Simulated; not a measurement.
# How long does CCSD(T) take for CH5MgSi?

CH5MgSi has 8 atoms, and is taken here with a charge of −1 and with spin multiplicity 1. A run at the CCSD(T)/def2-TZVPPD level (205 basis functions) needed 80 s, on 2 threads of an Arm Neoverse V2. Every run below took under five minutes.

Neighbour distances include: Mg–Si 2.57 Å, Si–C 1.96 Å, Si–H 1.54 Å, Mg–H 1.79 Å. Single points, computed with an electronic-structure code. Settings: def2-TZVPPD (205 functions). Each one ran with 2 threads of an Arm Neoverse V2.

| Method | Energy (hartree) | Correlation energy (hartree) | HOMO–LUMO gap (eV) | Wall time | Notes |
| --- | --- | --- | --- | --- | --- |
| PBE-D4 | −530.36153 | – | – | 2.5 s |  |
| r²SCAN-D4 | −530.60683 | – | – | 5.0 s |  |
| B3LYP-D4 | −530.75083 | – | – | 3.1 s |  |
| PBE0-D4 | −530.41244 | – | 2.58 | 3.0 s |  |
| ωB97M-V | −530.61605 | – | – | 12 s |  |
| CCSD(T) | −529.88953 | −0.59879 | – | 80 s | 7 frozen orbitals |

On like hardware and at like settings, r²SCAN-D4 took about 2.0 times as long as PBE-D4, ωB97M-V about 4.9 times and CCSD(T) about 32 times. The highest filled level lies above zero in at least one run, where the extra charge is then held only by the finite basis.

The CCSD(T) run was launched with `dft run in.yaml --threads 2 --pin off --events-out ev --progress --plain --max-ram 4352MiB`.

Times are wall-clock times, each measured once on a host shared with other jobs, which makes it rough. The program was a development build of December 2026, and later builds may differ in speed. Unless noted, its times include a search for a lower state from other starts. The results hold for the settings shown, and need not be converged.
